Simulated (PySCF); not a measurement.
# The cost of calculations on SiNH3F4

SiNH3F4 has 9 atoms, and is taken here as neutral and with spin multiplicity 1. A run at the CCSD(T)/def2-SVP level (103 basis functions) needed 87 s in PySCF, on 2 threads of an Intel Xeon Platinum 8488C (Sapphire Rapids). Every run below took under five minutes.

Neighbour distances: Si–F 1.60 Å, Si–N 2.08 Å, N–H 1.01 Å. Single points, computed with PySCF 2.14.0. Settings: density fitting. Hardware for each run: 2 threads of an Intel Xeon Platinum 8488C (Sapphire Rapids).

| Method | Basis | Energy (hartree) | Correlation energy (hartree) | HOMO–LUMO gap (eV) | Dipole (D) | Wall time | Notes |
| --- | --- | --- | --- | --- | --- | --- | --- |
| PBE-D4 | def2-TZVPP (239 functions) | −745.34046 | – | 7.52 | 5.90 | 21 s |  |
| SVWN5 | def2-TZVPP (239 functions) | −741.81331 | – | 7.61 | 5.99 | 13 s |  |
| r²SCAN-D4 | def2-TZVPP (239 functions) | −745.72558 | – | 8.77 | 6.00 | 38 s |  |
| B3LYP-D4 | def2-TZVPP (239 functions) | −745.96631 | – | 9.53 | 6.00 | 17 s |  |
| PBE0-D4 | def2-TZVPP (239 functions) | −745.37368 | – | 10.18 | 6.03 | 18 s |  |
| ωB97M-V | def2-TZVPP (239 functions) | −745.80687 | – | 14.01 | 5.99 | 85 s |  |
| B2PLYP | def2-TZVPP (239 functions) | −745.57307 | – | – | – | 17 s | 10 frozen orbitals |
| MP2 | def2-TZVPP (239 functions) | −744.75203 | −1.34685 | – | – | 3.9 s | 10 frozen orbitals |
| CCSD(T) | def2-SVP (103 functions) | −743.75439 | −1.05629 | – | – | 87 s | 10 frozen orbitals |

With matching settings and hardware, ωB97M-V/def2-TZVPP took about 4.1 times as long as PBE-D4/def2-TZVPP, B2PLYP/def2-TZVPP about 0.81 times and MP2/def2-TZVPP about 0.19 times. A ratio under one can come from fewer iterations or a quieter host. No ratio to PBE-D4/def2-TZVPP is drawn for CCSD(T)/def2-SVP, since the runs differ in settings.

The CCSD(T)/def2-SVP run was launched with `python input.py`.

Each time is the wall time of a single run on a host shared with other jobs, which makes it rough. Results belong to these settings; their convergence is not shown here.
